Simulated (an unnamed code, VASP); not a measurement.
# How long does HSE06 take for Ti25O47?

The system is a supercell of composition Ti25O47 with a charge of −2 per cell. A run at the HSE06 level (72 atoms, 1×1×1 shifted k mesh) took 27 s in the unnamed code, on one NVIDIA GB200 GPU and 8 threads of an Arm Neoverse V2.

Cell: 72 atoms, edges of 9.183, 9.183 and 8.817 Å, angles of 90°, 10.33 Å³ per atom. Single point with forces, populations and analysis of states, computed with the unnamed code. Settings: plane waves to 420 eV with PAW; a 1×1×1 shifted k mesh; no spin polarisation; symmetry off. HSE06 took 27 s on one NVIDIA GB200 GPU and 8 threads of an Arm Neoverse V2. Result: gap 0.35 eV, largest force 0.563 eV/Å.

At one k point in this cell, the results of HSE06 may be off. The forces show that the atoms are well away from equilibrium.

The cell is the same as above. Single point with forces and stress, computed with VASP 6.6.1. Settings: plane waves to 520 eV with PAW (O, Ti_sv); a 1×1×1 shifted k mesh; no spin polarisation; symmetry off. PBEsol result: no gap, largest force 0.210 eV/Å.

The HSE06 run was launched with `dft run in.yaml --threads 8 --pin off --max-ram 118750MiB --runs-dir r --events-out ev --progress --plain --backend cuda --devices 0, --max-vram 170GiB`.

Each time is the wall time of a single run on a shared host, where other jobs can slow it. Other jobs may have used the GPU too. The times of the unnamed code are those of a development build of December 2026. Gaps lie between the cell's highest filled and lowest empty level on the k mesh. The 1×1×1 mesh is coarse, and a denser one would cost more. Results belong to these settings; their convergence is not shown here.
